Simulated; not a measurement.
# CaZnF4: results and run times by method

The system is a crystal of composition CaZnF4. A relaxation of cell and atoms at the r²SCAN+rVV10 level (6 atoms, 6×6×8 k mesh) needed 45 s, on 2 threads of an Intel Xeon 6975P-C (Granite Rapids). Every run below took under a minute.

Starting cell: 6 atoms, space group Cmmm, edges of 4.926, 4.926 and 3.347 Å, angles of 90°, 90° and 91.4°, 13.53 Å³ per atom. Relaxation of cell and atoms, run with an electronic-structure code. Settings: plane waves to 500 eV with PAW; a 6×6×8 k mesh; no spin polarisation. r²SCAN+rVV10 took 45 s on 2 threads of an Intel Xeon 6975P-C (Granite Rapids). Result: relaxed volume 13.42 Å³/atom, gap 5.62 eV.

Starting cell: 6 atoms, space group P1, edges of 4.942, 4.883 and 3.358 Å, angles of 89.6°, 90.4° and 91.6°, 13.50 Å³ per atom. Relaxation of cell and atoms, computed with an electronic-structure code. Settings: plane waves to 420 eV with PAW; a 4×4×6 k mesh; no spin polarisation. PBEsol took 20 s on 2 threads of an Intel Xeon 6975P-C (Granite Rapids). Result: relaxed volume 13.53 Å³/atom, gap 4.91 eV.

The r²SCAN+rVV10 run was launched with `dft run input.yaml --threads 2 --pin off --max-ram 2211MiB --backend cpu --events-out ev --progress --plain --runs-dir out`.

Times are wall-clock times, each measured once on a host shared with other jobs, which makes it rough. The program was a development build of December 2026, and later builds may differ in speed. Gaps are read on the k mesh, which can miss the band edges. Results belong to these settings; their convergence is not shown here.
